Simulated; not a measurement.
# The cost of calculations on CHAlFO

CHAlFO has 5 atoms, and is taken here with a charge of −1 and with spin multiplicity 1. A run at the r²SCAN-D4/def2-SVPD level (98 basis functions) finished in 5.1 s, on 1 thread of an Intel Xeon at 2.5 GHz (Skylake/Cascade Lake).

Neighbour distances: Al–F 1.75 Å, Al–O 2.05 Å, C–O 1.21 Å, Al–H 1.72 Å. Single points, computed with an electronic-structure code. Each run used 1 thread of an Intel Xeon at 2.5 GHz (Skylake/Cascade Lake).
- r²SCAN-D4 (def2-SVPD, 98 functions; no search from other starts): 5.1 s; energy −455.84929 hartree
- HF (STO-3G, 25 functions): 0.69 s; energy −448.51295 hartree

No cost ratio is given, since the runs differ in settings.

The r²SCAN-D4/def2-SVPD run was launched with `dft run input.yaml --threads 1 --pin off --max-ram 2610MiB --events-out events.jsonl --progress --plain --runs-dir runs`.

Each time is the wall time of a single run on a shared host, where other jobs can slow it. The program was a development build of December 2026, and later builds may differ in speed. Unless noted, its times include a search for a lower state from other starts. The results hold for the settings shown, and need not be converged.
